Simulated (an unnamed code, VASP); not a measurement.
The cost of calculations on GeSb2Te4

The system is a crystal of composition GeSb2Te4. A relaxation of cell and atoms at the r²SCAN+rVV10 level (7 atoms, 4×4×4 k mesh) took 1.7 min in the unnamed code, on 4 threads of an Arm Neoverse V1.

Starting cell: 7 atoms, space group I-42m, edges of 6.601 Å, angles of 112.3°, 112.3° and 104°, 31.42 Å³ per atom. Relaxation of cell and atoms, run with the unnamed code. Settings: plane waves to 500 eV with PAW; a 4×4×4 k mesh; no spin polarisation. r²SCAN+rVV10 took 1.7 min on 4 threads of an Arm Neoverse V1. Result: relaxed volume 33.45 Å³/atom, no gap.

The cell is the same as at the start above. Single point with forces, stress and fields on a grid, run with VASP 6.6.1. Settings: plane waves to 500 eV with PAW (Ge_d, Sb, Te); a 6×6×6 k mesh; no spin polarisation; PBEsol, with 1 MPI rank on an AMD EPYC (Zen 5). Result: no gap, pressure 0.0 GPa, largest force 0.015 eV/Å.

The r²SCAN+rVV10 run was launched with:
    dft run input.yaml --threads 4 --pin off --max-ram 4608MiB --backend cpu --events-out ev --progress --plain --runs-dir out

Each time is the wall time of a single run on a shared host, where other jobs can slow it. The unnamed code was a development build of December 2026, and later builds may differ in speed. The results hold for the settings shown, and need not be converged.
